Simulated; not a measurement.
# C5H5BN2 at 2 levels of theory: results, times and hardware

C5H5BN2 (SMILES Bc1cccn1C#N) has 13 atoms, and is taken here as neutral and with spin multiplicity 1. A run at the r²SCAN-D4/def2-SVP level (137 basis functions) needed 1.8 s, on 2 threads of an Intel Xeon 6975P-C (Granite Rapids).

Neighbour distances include: C–N 1.14 to 1.40 Å, C–C 1.37 to 1.40 Å, B–C 1.52 Å, C–H 1.07 Å. Single points, run with an electronic-structure code. Hardware for each run: 2 threads of an Intel Xeon 6975P-C (Granite Rapids).

| Method | Basis | Energy (hartree) | HOMO–LUMO gap (eV) | Wall time | Notes |
| --- | --- | --- | --- | --- | --- |
| r²SCAN-D4 | def2-SVP (137 functions) | −327.40400 | 3.92 | 1.8 s | no search from other starts |
| HF | STO-3G (45 functions) | −321.72167 | – | 0.22 s |  |

No ratio is drawn from the two times, since the runs differ in settings.

The r²SCAN-D4/def2-SVP run was launched with `dft run input.yaml --threads 2 --pin off --max-ram 5220MiB --events-out events.jsonl --progress --plain --runs-dir runs`.

Each time is the wall time of a single run on a host shared with other jobs, which makes it rough. The program was a development build of December 2026, and later builds may differ in speed. Unless noted, its times include a search for a lower state from other starts. Results belong to these settings; their convergence is not shown here.
